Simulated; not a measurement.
How long does CCSD(T) take for C9H17HfNO2?

C9H17HfNO2 (SMILES CC[C]12[CH]3[CH]4[CH]5[CH]1[Hf]4532([NH2])([O]C)[O]C) has 30 atoms, and is taken here as neutral and with spin multiplicity 1. A run at the CCSD(T)/def2-TZVPP level (666 basis functions) finished in 3.8 min, on one NVIDIA H100 GPU and 11 threads of an AMD EPYC 7R13 (Zen 3). Every run below took under five minutes.

Neighbour distances include: Hf–O 1.93 to 1.94 Å, Hf–N 2.06 Å, Hf–C 2.49 to 2.57 Å, C–O 1.38 Å. Single points, computed with an electronic-structure code. Settings: core potential. Each run used one NVIDIA H100 GPU and 11 threads of an AMD EPYC 7R13 (Zen 3).

Method      Basis                        Energy (hartree)  Correlation energy (hartree)  HOMO–LUMO gap (eV)  Dipole (D)  Wall time  Notes
LDA         def2-TZVPP (666 functions)   −601.90395        –                             4.59                –           2.3 s
BLYP-D4     def2-TZVPP (666 functions)   −606.62100        –                             4.64                –           2.4 s
B97M-V      def2-TZVPP (666 functions)   −606.80180        –                             5.13                –           3.8 s
r²SCAN-D4   def2-TZVPP (666 functions)   −606.54247        –                             5.10                0.78        3.2 s      also forces
HSE06-D4    def2-TZVPP (666 functions)   −606.14689        –                             6.04                –           2.8 s
PBE0-D4     def2-TZVPP (666 functions)   −606.18084        –                             6.81                –           2.4 s
r²SCANh-D4  def2-TZVPP (666 functions)   −606.49871        –                             5.92                –           2.9 s
PBE-QIDH    def2-TZVPP (666 functions)   −606.00939        –                             –                   –           3.9 s      12 frozen orbitals
MP2         def2-QZVPP (1275 functions)  −605.53228        −2.74373                      –                   –           8.0 s      12 frozen orbitals
RPA@PBE     def2-TZVPP (666 functions)   −606.63424        −4.01826                      –                   –           5.0 s      12 frozen orbitals
CCSD(T)     def2-TZVPP (666 functions)   −605.48418        −2.72133                      –                   –           3.8 min    12 frozen orbitals

No ratio to LDA/def2-TZVPP is drawn for the higher levels, because of different settings or a GPU on a shared host.

The CCSD(T)/def2-TZVPP run was launched with:
    dft run in.yaml --threads 11 --pin off --events-out ev --progress --plain --max-ram 110592MiB --backend cuda --devices 0, --max-vram 75GiB

Times are wall-clock times, each measured once on a shared host, where other jobs can slow it. The times of the program are those of a development build of December 2026. Unless noted, its times include a search for a lower state from other starts. Results belong to these settings; their convergence is not shown here.
